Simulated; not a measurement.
What r²SCAN and PBE0 cost for AlGePHF

AlGePHF has 5 atoms, and is taken here as neutral and with spin multiplicity 3, which need not be its ground state. A run at the PBE0/def2-TZVPD level (189 basis functions) needed 36 s, on 2 threads of an Intel Xeon Platinum 8259CL (Cascade Lake).

Neighbour distances include: Ge–P 2.19 Å, Al–Ge 2.97 Å, Al–P 2.30 Å, Al–F 1.71 Å. Single point, run with an electronic-structure code. Settings: def2-TZVPD (189 functions); unrestricted. PBE0 took 36 s on 2 threads of an Intel Xeon Platinum 8259CL (Cascade Lake). Result: energy −2760.69618 hartree.

Another geometry was used too. Neighbour distances include: Ge–P 2.16 Å, Al–Ge 2.77 Å, Al–P 2.30 Å, Al–F 1.66 Å. Single point, computed with an electronic-structure code. Settings: def2-SVP (87 functions); unrestricted; no search from other starts. r²SCAN-D4 took 4.2 s on 2 threads of an Intel Xeon Platinum 8259CL (Cascade Lake). Result: energy −2760.62301 hartree.

The PBE0/def2-TZVPD run was launched with:
    dft run input.yaml --threads 2 --pin off --max-ram 4350MiB --events-out events.jsonl --progress --plain --runs-dir runs

Times are wall-clock times, each measured once on a host shared with other jobs, which makes it rough. The program was a development build of December 2026, and later builds may differ in speed. Unless noted, its times include a search for a lower state from other starts. The results hold for the settings shown, and need not be converged.
